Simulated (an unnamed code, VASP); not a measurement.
# What HSE06 cost for Ga6Al6N12

The system is an interface cell of composition Ga6Al6N12. A run at the HSE06 level (24 atoms, 4×4×1 k mesh) finished in 54 s in the unnamed code, on one NVIDIA H100 GPU and 4 threads of an AMD EPYC 7R13 (Zen 3).

Cell: 24 atoms, edges of 3.096, 3.096 and 26.994 Å, angles of 90°. Single points with forces, populations and analysis of states, computed with the unnamed code. Settings: a 4×4×1 k mesh; no spin polarisation. Each run used one NVIDIA H100 GPU and 4 threads of an AMD EPYC 7R13 (Zen 3).
- r²SCAN (plane waves to 500 eV with PAW): 6.2 s; gap 2.73 eV, largest force 0.101 eV/Å
- HSE06 (plane waves to 420 eV with PAW; also fields on a grid): 54 s; gap 3.59 eV, largest force 0.075 eV/Å

No ratio is drawn from the two times, since the runs differ in settings.

Another structure of this composition: 24 atoms, edges of 3.106, 5.054 and 16.622 Å, angles of 90°. Single point with forces and stress, computed with VASP 6.6.1. Settings: plane waves to 520 eV with PAW (Al, Ga_d, N); an 8×6×2 k mesh; no spin polarisation. PBE result: gap 2.56 eV, largest force 0.014 eV/Å.

The HSE06 run was launched with `dft run in.yaml --threads 4 --pin off --max-ram 42750MiB --runs-dir r --events-out ev --progress --plain --backend cuda --devices 0, --max-vram 37GiB`.

Each time is the wall time of a single run on a host shared with other jobs, which makes it rough. Other jobs may have used the GPU too. The unnamed code was a development build of December 2026, and later builds may differ in speed. Gaps lie between the cell's highest filled and lowest empty level on the k mesh. Results belong to these settings; their convergence is not shown here.
